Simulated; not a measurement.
How long does CCSD(T) take for CH6FNSn?

CH6FNSn (SMILES C[NH][SnH2][F]) has 10 atoms, and is taken here as neutral and with spin multiplicity 1. A run at the CCSD(T)/def2-TZVPP level (227 basis functions) finished in 1.8 min, on 4 threads of an AMD EPYC 7B13 (Zen 3).

Neighbour distances include: Sn–F 1.94 Å, Sn–N 2.00 Å, C–N 1.45 Å, Sn–H 1.70 Å. Single points, computed with an electronic-structure code. Settings: core potential. Each one ran with 4 threads of an AMD EPYC 7B13 (Zen 3).

Method      Basis                       Energy (hartree)  Correlation energy (hartree)  HOMO–LUMO gap (eV)  Dipole (D)  Wall time  Notes
LDA         def2-TZVPP (227 functions)  −408.88342        –                             4.38                –           1.0 s
revPBE-D4   def2-TZVPP (227 functions)  −410.70881        –                             4.52                –           1.4 s
B97M-V      def2-TZVPP (227 functions)  −410.66954        –                             5.06                –           4.9 s
r²SCAN-D4   def2-TZVPP (227 functions)  −410.69343        –                             5.10                2.31        3.0 s      also forces
HSE06-D4    def2-TZVPP (227 functions)  −410.49665        –                             5.99                –           2.3 s
PBE0-D4     def2-TZVPP (227 functions)  −410.50848        –                             6.76                –           1.9 s
r²SCAN0-D4  def2-TZVPP (227 functions)  −410.63974        –                             7.19                –           2.9 s
B2PLYP      def2-TZVPP (227 functions)  −410.36409        –                             –                   –           4.1 s      7 frozen orbitals
MP2         def2-QZVPP (433 functions)  −409.94900        −1.23896                      –                   –           13 s       7 frozen orbitals
RPA@PBE     def2-TZVPP (227 functions)  −410.14180        −1.50543                      –                   –           4.0 s      7 frozen orbitals
CCSD(T)     def2-TZVPP (227 functions)  −409.72525        −1.02779                      –                   –           1.8 min    7 frozen orbitals

With matching settings and hardware, B2PLYP/def2-TZVPP took about 4.1 times as long as LDA/def2-TZVPP, RPA@PBE/def2-TZVPP about 4.0 times and CCSD(T)/def2-TZVPP about 110 times. No ratio to LDA/def2-TZVPP is drawn for r²SCAN-D4/def2-TZVPP or MP2/def2-QZVPP, since the runs differ in settings.

Neighbour distances at the start include: Sn–F 1.98 Å, Sn–N 2.04 Å, C–N 1.46 Å, Sn–H 1.72 Å. Geometry optimisations, computed with an electronic-structure code. Settings: core potential.

Method   Basis                      Energy (hartree)  Correlation energy (hartree)  Dipole (D)  Wall time  Hardware
PBE-D4   def2-SVP (98 functions)    −410.23354        –                             2.18        25 s       1 thread, Arm Neoverse V2
PBE0-D4  def2-TZVP (179 functions)  −410.50619        –                             2.33        16 s       4 threads, AMD EPYC 7B13 (Zen 3)
MP2      def2-SVP (98 functions)    −409.06386        −0.62103                      –           51 s       1 thread, Arm Neoverse V2

No ratio to PBE-D4/def2-SVP is drawn for PBE0-D4/def2-TZVP or MP2/def2-SVP, because of different hardware or settings or possibly different numbers of steps.

The CCSD(T)/def2-TZVPP run was launched with:
    dft run in.yaml --threads 4 --pin off --events-out ev --progress --plain --max-ram 10444MiB

Each time is the wall time of a single run on a host shared with other jobs, which makes it rough. The program was a development build of December 2026, and later builds may differ in speed. Unless noted, its times include a search for a lower state from other starts. The results hold for the settings shown, and need not be converged.
